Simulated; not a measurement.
# How long does r²SCAN take for CH4ISi?

CH4ISi (SMILES [SiH3][CH]I) has 7 atoms, and is taken here as neutral and with spin multiplicity 2. A run at the r²SCAN-D4/def2-SVP level (78 basis functions) needed 1.2 s, on 1 thread of an AMD EPYC 9R45 (Zen 5).

Neighbour distances: C–I 2.08 Å, Si–C 1.86 Å, Si–H 1.46 to 1.47 Å, C–H 1.08 Å. Single points, computed with an electronic-structure code. Settings: unrestricted. Hardware for each run: 1 thread of an AMD EPYC 9R45 (Zen 5).

| Method | Basis | Energy (hartree) | Wall time | Notes |
| --- | --- | --- | --- | --- |
| r²SCAN-D4 | def2-SVP (78 functions) | −627.58096 | 1.2 s | no search from other starts; core potential |
| HF | STO-3G (45 functions) | −7175.98840 | 0.32 s |  |

No cost ratio is given, since the runs differ in settings.

The r²SCAN-D4/def2-SVP run was launched with `dft run input.yaml --threads 1 --pin off --max-ram 2610MiB --events-out events.jsonl --progress --plain --runs-dir runs`.

Times are wall-clock times, each measured once on a host shared with other jobs, which makes it rough. The times of the program are those of a development build of December 2026. Unless noted, its times include a search for a lower state from other starts. The results hold for the settings shown, and need not be converged.
